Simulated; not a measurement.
How long does r²SCAN take for SiN4H3Cl?

SiN4H3Cl (SMILES N#[N+][Si-](=N)(N)Cl) has 9 atoms, and is taken here as neutral and with spin multiplicity 1. A run at the r²SCAN-D4/def2-SVP level (107 basis functions) finished in 1.6 s, on 2 threads of an Arm Neoverse V2. Every run below took under ten seconds.

Neighbour distances: Si–Cl 2.04 Å, Si–N 1.63 to 1.90 Å, N–N 1.10 Å, N–H 1.01 Å. Single points, run with an electronic-structure code. Each one ran with 2 threads of an Arm Neoverse V2.

Method     Basis                     Energy (hartree)  Wall time  Notes
r²SCAN-D4  def2-SVP (107 functions)  −969.98629        1.6 s      no search from other starts
HF         STO-3G (41 functions)     −956.84518        0.16 s

No ratio is drawn from the two times, since the runs differ in settings.

The r²SCAN-D4/def2-SVP run was launched with:
    dft run input.yaml --threads 2 --pin off --max-ram 4350MiB --events-out events.jsonl --progress --plain --runs-dir runs

Each time is the wall time of a single run on a shared host, where other jobs can slow it. The program was a development build of December 2026, and later builds may differ in speed. Unless noted, its times include a search for a lower state from other starts. Results belong to these settings; their convergence is not shown here.
